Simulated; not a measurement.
# C4HClN2S at 3 levels of theory: results, times and hardware

C4HClN2S (SMILES N#Cc1nc(Cl)cs1) has 9 atoms, and is taken here as neutral and with spin multiplicity 1. A run at the CCSD(T)/def2-SVP level (125 basis functions) took 23 s, on 2 threads of an Intel Xeon. Every run below took under a minute.

Neighbour distances include: C–Cl 1.73 Å, C–S 1.72 to 1.76 Å, C–N 1.17 to 1.36 Å, C–C 1.39 to 1.42 Å. Single points, computed with an electronic-structure code. Each one ran with 2 threads of an Intel Xeon.

| Method | Basis | Energy (hartree) | Correlation energy (hartree) | Wall time | Notes |
| --- | --- | --- | --- | --- | --- |
| MP2 | def2-TZVPP (284 functions) | −1119.41823 | −1.36597 | 16 s | 16 frozen orbitals |
| CCSD(T) | def2-SVP (125 functions) | −1118.62591 | −1.17329 | 23 s | 16 frozen orbitals |

No cost ratio is given, since the runs differ in settings.

Another geometry was used too. Neighbour distances include: C–Cl 1.70 Å, C–S 1.71 to 1.76 Å, C–N 1.15 to 1.34 Å, C–C 1.37 to 1.40 Å. Single point, computed with an electronic-structure code. Settings: def2-SVP (125 functions); no search from other starts. r²SCAN-D4 took 4.5 s on 2 threads of an Intel Xeon at 2.7 GHz. Result: energy −1120.22257 hartree, HOMO–LUMO gap 3.63 eV.

The CCSD(T)/def2-SVP run was launched with `dft run input.yaml --threads 2 --pin off --max-ram 4350MiB --events-out events.jsonl --progress --plain --runs-dir runs`.

Times are wall-clock times, each measured once on a host shared with other jobs, which makes it rough. The times of the program are those of a development build of December 2026. Unless noted, its times include a search for a lower state from other starts. Results belong to these settings; their convergence is not shown here.
